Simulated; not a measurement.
# How long does r²SCAN take for CH5SiSn?

CH5SiSn (SMILES [CH3][Sn+]=[SiH2]) has 8 atoms, and is taken here with a charge of +1 and with spin multiplicity 1. A run at the r²SCAN-D4/def2-SVP level (83 basis functions) needed 1.6 s, on 2 threads of an Arm Neoverse V1. Every run below took under ten seconds.

Neighbour distances: Sn–Si 2.71 Å, Sn–C 2.32 Å, Si–H 1.54 Å, C–H 1.10 Å. Single points, computed with an electronic-structure code. Each run used 2 threads of an Arm Neoverse V1.

| Method | Basis | Energy (hartree) | Wall time | Notes |
| --- | --- | --- | --- | --- |
| r²SCAN-D4 | def2-SVP (83 functions) | −544.45604 | 1.6 s | no search from other starts; core potential |
| HF | STO-3G (46 functions) | −6288.93165 | 0.34 s |  |

No cost ratio is given, since the runs differ in settings.

The r²SCAN-D4/def2-SVP run was launched with `dft run input.yaml --threads 2 --pin off --max-ram 4350MiB --events-out events.jsonl --progress --plain --runs-dir runs`.

Each time is the wall time of a single run on a host shared with other jobs, which makes it rough. The program was a development build of December 2026, and later builds may differ in speed. Unless noted, its times include a search for a lower state from other starts. Results belong to these settings; their convergence is not shown here.
